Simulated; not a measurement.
# The cost of calculations on Hf7

Hf7 has 7 atoms, and is taken here with a charge of +1 and with spin multiplicity 2. A run at the PBE-QIDH/def2-TZVP level (280 basis functions) needed 4.0 min, on 4 threads of an Arm Neoverse V2, building on an earlier run.

Neighbour distances: Hf–Hf 2.82 to 3.03 Å. Single points, run with an electronic-structure code. Settings: def2-TZVP (280 functions); unrestricted; no search from other starts; core potential; started from an earlier run. Each run used 4 threads of an Arm Neoverse V2.

| Method | Energy (hartree) | Wall time | Notes |
| --- | --- | --- | --- |
| PBE-D4 | −335.88017 | 70 s | also forces |
| r²SCAN-D4 | −335.79082 | 2.6 min |  |
| PBE0-D4 | −335.55259 | 3.0 min |  |
| PBE-QIDH | −334.90944 | 4.0 min | no frozen orbitals |

No ratio to PBE-D4 is drawn for r²SCAN-D4, PBE0-D4 or PBE-QIDH, since the runs differ in settings. ⟨S²⟩ of the unrestricted determinant reaches 3.19, against 0.75 for a pure spin state.

The PBE-QIDH run was launched with `dft run in.yaml --threads 4 --pin off --events-out ev --progress --plain --max-ram 4787MiB`.

Each time is the wall time of a single run on a host shared with other jobs, which makes it rough. The times of the program are those of a development build of December 2026. The results hold for the settings shown, and need not be converged.
